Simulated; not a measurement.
# TaV2Se4 at 2 levels of theory: results, times and hardware

The system is a crystal of composition TaV2Se4. A run at the r²SCAN level (7 atoms, 12×12×2 k mesh) finished in 3.3 min, on 1 thread of an Arm Neoverse V2. Every run below took under five minutes.

Cell: 7 atoms, space group P-3m1, edges of 3.522, 3.522 and 15.002 Å, angles of 90°, 90° and 120°, 23.02 Å³ per atom. Single points with forces, stress and populations, run with an electronic-structure code. Settings: spin-polarised. Hardware for each run: 1 thread of an Arm Neoverse V2.
- PBE (plane waves to 420 eV with PAW; 6×6×2 mesh): 33 s; no gap, pressure 0.0 GPa, largest force 0.031 eV/Å, net moment 4.95 μB
- r²SCAN (plane waves to 500 eV with PAW; 12×12×2 mesh): 3.3 min; no gap, pressure −0.4 GPa, largest force 0.371 eV/Å, net moment 5.22 μB

No cost ratio is given, since the runs differ in settings.

The r²SCAN run was launched with `dft run input.yaml --threads 1 --pin off --max-ram 2560MiB --backend cpu --events-out ev --progress --plain --runs-dir out`.

Times are wall-clock times, each measured once on a shared host, where other jobs can slow it. The program was a development build of December 2026, and later builds may differ in speed. With spin, its times can include a search for a lower state. Some runs may not have reached the lowest state. Results belong to these settings; their convergence is not shown here.
